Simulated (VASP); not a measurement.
# What PBE and r²SCAN cost for Na7Cl8

The system is a supercell of composition Na7Cl8. A run at the r²SCAN level (15 atoms, 4×4×4 k mesh) finished in 23 min in VASP, with 1 MPI rank on an Intel Xeon.

Cell: 15 atoms, edges of 7.985 Å, angles of 60°, 24.00 Å³ per atom. Single point with forces, stress and populations, run with VASP 6.6.1. Settings: plane waves to 400 eV with PAW (Cl, Na_pv); a 4×4×4 k mesh; spin-polarised. PBE took 6.8 min with 1 MPI rank on an Intel Xeon. Result: no gap, pressure 0.2 GPa, largest force 0.130 eV/Å, net moment 1.00 μB.

Another structure of this composition: 15 atoms, edges of 7.948 Å, angles of 60°, 23.67 Å³ per atom. Single point with forces, stress and populations, computed with VASP 6.6.1. Settings: plane waves to 440 eV with PAW (Cl, Na_pv); a 4×4×4 k mesh; spin-polarised. r²SCAN took 23 min with 1 MPI rank on an Intel Xeon. Result: no gap, pressure −0.7 GPa, largest force 0.154 eV/Å, net moment 0.91 μB.

The time of r²SCAN includes a first step with PBE, which took 6.0 min.

Each step of the r²SCAN run was launched with `mpirun -np 1 vasp_std > vasp.out`.

Times are wall-clock times, each measured once on a host shared with other jobs, which makes it rough. Results belong to these settings; their convergence is not shown here.
